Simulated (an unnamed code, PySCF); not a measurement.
# How long does B3LYP take for C3H8Si2?

C3H8Si2 (SMILES C[SiH2]C#C[SiH3]) has 13 atoms, and is taken here as neutral and with spin multiplicity 1. An NMR calculation at the B3LYP/pcSseg-1 level (139 basis functions) took 19 s in PySCF, on 1 thread of an Arm Neoverse N1.

Neighbour distances: Si–C 1.83 to 1.87 Å, C–C 1.22 Å, Si–H 1.49 Å, C–H 1.10 Å. NMR calculations, computed with PySCF 2.14.0 (with in-house routines). Settings: pcSseg-1 (139 functions); density fitting.

| Method | Mean C shielding (ppm) | Mean H shielding (ppm) | HOMO–LUMO gap (eV) | Wall time | Hardware |
| --- | --- | --- | --- | --- | --- |
| BLYP | 102.4 | 28.60 | 5.37 | 25 s | 1 thread, Arm Neoverse N1 |
| PBE | 106.4 | 28.37 | 5.37 | 25 s | 1 thread, Arm Neoverse N1 |
| B3LYP | 104.5 | 28.67 | 7.03 | 19 s | 1 thread, Arm Neoverse N1 |
| PBE0 | 108.7 | 28.50 | 7.44 | 9.5 s | 1 thread, Arm Neoverse V2 |

At the same numerical settings on the same kind of machine, B3LYP took about 0.78 times as long as PBE. A ratio under one can come from fewer iterations or a quieter host. No ratio to PBE is drawn for PBE0, since the runs differ in hardware.

Another geometry was used too. Neighbour distances: Si–C 1.85 to 1.90 Å, C–C 1.21 Å, Si–H 1.47 Å, C–H 1.09 Å. Single point, computed with the unnamed code. Settings: def2-SVP (118 functions); no search from other starts. r²SCAN-D4 result: energy −697.66867 hartree.

The r²SCAN-D4/def2-SVP run was launched with `dft run input.yaml --threads 2 --pin off --max-ram 4350MiB --events-out events.jsonl --progress --plain --runs-dir runs`.

Times are wall-clock times, each measured once on a shared host, where other jobs can slow it. The unnamed code was a development build of December 2026. Results belong to these settings; their convergence is not shown here.
